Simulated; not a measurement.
# What PBE and CCSD(T) cost for CH5BMg

CH5BMg has 8 atoms, and is taken here as neutral and with spin multiplicity 1. A run at the CCSD(T)/def2-TZVPP level (164 basis functions) needed 29 s, on 2 threads of an Arm Neoverse V2. Every run below took under a minute.

Neighbour distances include: Mg–C 2.20 Å, Mg–B 2.33 Å, B–C 1.46 Å, Mg–H 1.69 Å. Single points, run with an electronic-structure code. Settings: def2-TZVPP (164 functions). Each one ran with 2 threads of an Arm Neoverse V2.
- PBE-D4: 1.5 s; energy −265.80564 hartree
- r²SCAN-D4: 3.0 s; energy −265.96374 hartree
- B3LYP-D4: 2.1 s; energy −266.07753 hartree
- PBE0-D4: 1.8 s; energy −265.84074 hartree, HOMO–LUMO gap 6.13 eV
- ωB97M-V: 6.5 s; energy −265.97579 hartree
- CCSD(T) (3 frozen orbitals): 29 s; energy −265.61451 hartree, correlation energy −0.55368 hartree

On like hardware and at like settings, r²SCAN-D4 took about 2.0 times as long as PBE-D4, ωB97M-V about 4.3 times and CCSD(T) about 19 times.

The CCSD(T) run was launched with `dft run in.yaml --threads 2 --pin off --events-out ev --progress --plain --max-ram 4352MiB`.

Times are wall-clock times, each measured once on a host shared with other jobs, which makes it rough. The times of the program are those of a development build of December 2026. Unless noted, its times include a search for a lower state from other starts. The results hold for the settings shown, and need not be converged.
